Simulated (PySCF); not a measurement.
# Timings for C8H7FO2: BLYP and PBE0

C8H7FO2 (SMILES CC(=O)Oc1ccccc1F) has 18 atoms, and is taken here as neutral and with spin multiplicity 1. An NMR calculation at the PBE0/pcSseg-1 level (222 basis functions) needed 32 s in PySCF, on 1 thread of an Arm Neoverse V2. Every run below took under a minute.

Neighbour distances: C–F 1.35 Å, C–O 1.20 to 1.39 Å, C–C 1.38 to 1.50 Å, C–H 1.08 to 1.09 Å. NMR calculations, computed with PySCF 2.14.0 (with in-house routines). Settings: pcSseg-1 (222 functions); density fitting. Each run used 1 thread of an Arm Neoverse V2.
- BLYP: 46 s; mean C shielding 51.2 ppm, mean H shielding 26.72 ppm, HOMO–LUMO gap 4.66 eV
- PBE0: 32 s; mean C shielding 59.1 ppm, mean H shielding 26.45 ppm, HOMO–LUMO gap 6.69 eV

With matching settings and hardware, PBE0 took about 0.69 times as long as BLYP. A ratio under one can come from fewer iterations or a quieter host.

Each time is the wall time of a single run on a host shared with other jobs, which makes it rough. The results hold for the settings shown, and need not be converged.
